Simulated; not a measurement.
Timings for K8Ta7CuO24: PBEsol and HSE06

The system is a supercell of composition K8Ta7CuO24 with a charge of −1 per cell. A run at the HSE06 level (40 atoms, 1×1×1 shifted k mesh) took 29 s, on one NVIDIA H100 GPU and 2 threads of an AMD EPYC 7R13 (Zen 3). Every run below took under a minute.

Cell: 40 atoms, edges of 7.971 Å, angles of 90°, 12.66 Å³ per atom. Single point with forces, populations and analysis of states, computed with an electronic-structure code. Settings: plane waves to 420 eV with PAW; a 1×1×1 shifted k mesh; spin-polarised; symmetry off. HSE06 took 29 s on one NVIDIA H100 GPU and 2 threads of an AMD EPYC 7R13 (Zen 3). Result: gap 0.51 eV, largest force 0.075 eV/Å, net moment 3.00 μB.

At one k point in this cell, the results of HSE06 may be off.

Starting cell: 40 atoms, edges of 7.971 Å, angles of 90°, 12.66 Å³ per atom. Its atoms' positions may differ from those above. Relaxation of the atoms, computed with an electronic-structure code. Further output: populations. Settings: plane waves to 420 eV with PAW; a 1×1×1 shifted k mesh; spin-polarised; symmetry off. PBEsol took 8.1 s on one NVIDIA H100 GPU and 2 threads of an AMD EPYC 7R13 (Zen 3). Result: gap 0.06 eV, net moment 2.92 μB.

The HSE06 run was launched with:
    dft run in.yaml --threads 2 --pin off --max-ram 20900MiB --runs-dir r --events-out ev --progress --plain --backend cuda --devices 0, --max-vram 18GiB

Times are wall-clock times, each measured once on a shared host, where other jobs can slow it. Other jobs may have used the GPU too. The times of the program are those of a development build of December 2026. With spin, its times can include a search for a lower state. Gaps lie between the cell's highest filled and lowest empty level on the k mesh. The 1×1×1 mesh is coarse, and a denser one would cost more. Results belong to these settings; their convergence is not shown here.
